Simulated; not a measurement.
# LaNi4Cu: results and run times by method

The system is a crystal of composition LaNi4Cu. A relaxation of cell and atoms at the r²SCAN level (6 atoms, 9×9×8 k mesh) needed 72 s, on 8 threads of an Intel Xeon 6975P-C (Granite Rapids).

Starting cell: 6 atoms, space group P-6m2, edges of 5.009, 5.009 and 3.953 Å, angles of 90°, 90° and 120°, 14.31 Å³ per atom. Relaxations of cell and atoms, computed with an electronic-structure code. Further output: populations. Settings: a 9×9×8 k mesh; spin-polarised.

| Method | Basis | Relaxed volume (Å³/atom) | Gap (eV) | Net moment (μB) | Wall time | Hardware | Notes |
| --- | --- | --- | --- | --- | --- | --- | --- |
| PBE | PAW, 420 eV | 14.64 | none | 0.71 | 30 s | 8 threads, AMD EPYC 9R45 (Zen 5) |  |
| PBEsol | PAW, 420 eV | 13.90 | none | 0.64 | 82 s | 8 threads, AMD EPYC 7R32 (Zen 2) | also fields on a grid |
| r²SCAN | PAW, 500 eV | 14.21 | none | 1.05 | 72 s | 8 threads, Intel Xeon 6975P-C (Granite Rapids) |  |

No ratio to PBE is drawn for r²SCAN, since the runs differ in hardware and settings.

The r²SCAN run was launched with `dft run input.yaml --threads 8 --pin off --max-ram 14336MiB --backend cpu --events-out ev --progress --plain --runs-dir out`.

Times are wall-clock times, each measured once on a shared host, where other jobs can slow it. The times of the program are those of a development build of December 2026. Some runs may not have reached the lowest state. The results hold for the settings shown, and need not be converged.
